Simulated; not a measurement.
# How long does r²SCAN take for FeGe63?

The system is a supercell of composition FeGe63 with a charge of −2 per cell. A run at the r²SCAN level (64 atoms, 1×1×1 shifted k mesh) finished in 55 s, on one NVIDIA H100 GPU and 11 threads of an AMD EPYC 7R13 (Zen 3). Every run below took under a minute.

Cell: 64 atoms, edges of 11.351 Å, angles of 90°, 22.85 Å³ per atom. Single point with forces, populations and analysis of states, run with an electronic-structure code. Settings: plane waves to 500 eV with PAW; a 1×1×1 shifted k mesh; spin-polarised; symmetry off. r²SCAN took 55 s on one NVIDIA H100 GPU and 11 threads of an AMD EPYC 7R13 (Zen 3). Result: gap 0.73 eV, largest force 0.292 eV/Å.

Starting cell: 64 atoms, edges of 11.351 Å, angles of 90°, 22.85 Å³ per atom. Its atoms' positions may differ from those above. Relaxation of the atoms, computed with an electronic-structure code. Further output: populations. Settings: plane waves to 420 eV with PAW; a 1×1×1 shifted k mesh; spin-polarised; symmetry off. PBEsol took 20 s on one NVIDIA H100 GPU and 11 threads of an AMD EPYC 7R13 (Zen 3). Result: gap 0.56 eV.

The r²SCAN run was launched with `dft run in.yaml --threads 11 --pin off --max-ram 154850MiB --runs-dir r --events-out ev --progress --plain --backend cuda --devices 0, --max-vram 75GiB`.

Times are wall-clock times, each measured once on a shared host, where other jobs can slow it. Other jobs may have used the GPU too. The program was a development build of December 2026, and later builds may differ in speed. With spin, its times can include a search for a lower state. Gaps lie between the cell's highest filled and lowest empty level on the k mesh. Some runs may not have reached the lowest state. Results belong to these settings; their convergence is not shown here.
